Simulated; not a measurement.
# SiHO2F at 12 levels of theory: results, times and hardware

SiHO2F has 5 atoms, and is taken here as neutral and with spin multiplicity 1. A run at the CCSD(T)/def2-TZVPP level (149 basis functions) finished in 19 s, on 2 threads of an Intel Xeon Platinum 8259CL (Cascade Lake).

Neighbour distances: Si–F 1.60 Å, Si–O 1.52 to 1.63 Å, O–H 0.97 Å. Single points, computed with an electronic-structure code. Settings: def2-TZVP (136 functions). Each one ran with 1 thread of an AMD EPYC 9R45 (Zen 5).

| Method | Energy (hartree) | Correlation energy (hartree) | Wall time | Notes |
| --- | --- | --- | --- | --- |
| PBE | −540.23875 | – | 0.66 s |  |
| SVWN5 | −537.79745 | – | 0.40 s |  |
| r²SCAN | −540.49846 | – | 1.4 s |  |
| HF | −538.92687 | – | 0.44 s |  |
| B3LYP | −540.65317 | – | 0.84 s |  |
| PBE0-D4 | −540.25687 | – | 0.80 s |  |
| ωB97M-V | −540.55762 | – | 2.9 s |  |
| B2PLYP | −540.37657 | – | 1.6 s | 8 frozen orbitals |
| MP2 | −539.75859 | −0.83171 | 0.76 s | 8 frozen orbitals |
| RPA@PBE | −540.11565 | −1.24595 | 1.6 s | 8 frozen orbitals |

At the same numerical settings on the same kind of machine, B2PLYP took about 0.57 times as long as ωB97M-V. A ratio under one can come from fewer iterations or a quieter host. No ratio to ωB97M-V is drawn for MP2 or RPA@PBE, because of different settings or a very short run.

Another geometry was used too. Neighbour distances: Si–F 1.57 Å, Si–O 1.51 to 1.61 Å, O–H 0.96 Å. The geometry need not be a minimum. Single points, computed with an electronic-structure code. Settings: def2-TZVPP (149 functions). Each run used 2 threads of an Intel Xeon Platinum 8259CL (Cascade Lake).

| Method | Energy (hartree) | Correlation energy (hartree) | Wall time | Notes |
| --- | --- | --- | --- | --- |
| PBE-D4 | −540.24278 | – | 1.2 s |  |
| CCSD(T) | −539.79392 | −0.86153 | 19 s | 8 frozen orbitals |

At the same numerical settings on the same kind of machine, CCSD(T) took about 15 times as long as PBE-D4.

The CCSD(T)/def2-TZVPP run was launched with `dft run in.yaml --threads 2 --pin off --events-out ev --progress --plain --max-ram 4352MiB`.

Times are wall-clock times, each measured once on a host shared with other jobs, which makes it rough. The program was a development build of December 2026, and later builds may differ in speed. Unless noted, its times include a search for a lower state from other starts. Results belong to these settings; their convergence is not shown here.
